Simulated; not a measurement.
# The cost of calculations on RuPt3

RuPt3 has 4 atoms, and is taken here with a charge of −1 and with spin multiplicity 4, which need not be its ground state. A run at the RPA@PBE/def2-TZVPD level (169 basis functions) took 32 s, on 4 threads of an Arm Neoverse N1, building on an earlier run. Every run below took under five minutes.

Neighbour distances: Pt–Pt 2.64 to 2.66 Å, Ru–Pt 2.40 to 2.44 Å. Single points, run with an electronic-structure code. Settings: def2-TZVPD (169 functions); unrestricted; no search from other starts; core potential; started from an earlier run. Each run used 4 threads of an Arm Neoverse N1.

| Method | Energy (hartree) | Correlation energy (hartree) | Wall time | Notes |
| --- | --- | --- | --- | --- |
| PBE-D4 | −453.23343 | – | 33 s |  |
| revPBE-D4 | −453.39285 | – | 33 s |  |
| B97M-V | −452.96167 | – | 2.8 min |  |
| r²SCAN-D4 | −453.23590 | – | 78 s |  |
| CAM-B3LYP-D4 | −452.76899 | – | 55 s |  |
| PBE0-D4 | −452.96992 | – | 49 s |  |
| ωB97X-V | −452.77579 | – | 2.7 min |  |
| MP2 | −451.14974 | −1.77155 | 42 s | no frozen orbitals |
| RPA@PBE | −451.65753 | −2.50274 | 32 s | no frozen orbitals |

No ratio to PBE-D4 is drawn for the higher levels, because of a start from an earlier run. The highest filled level lies above zero in at least one run, where the extra charge is then held only by the finite basis. ⟨S²⟩ of the unrestricted determinant reaches 6.08, against 3.75 for a pure spin state.

The RPA@PBE run was launched with `dft run in.yaml --threads 4 --pin off --events-out ev --progress --plain --max-ram 3916MiB`.

Each time is the wall time of a single run on a host shared with other jobs, which makes it rough. The times of the program are those of a development build of December 2026. The results hold for the settings shown, and need not be converged.
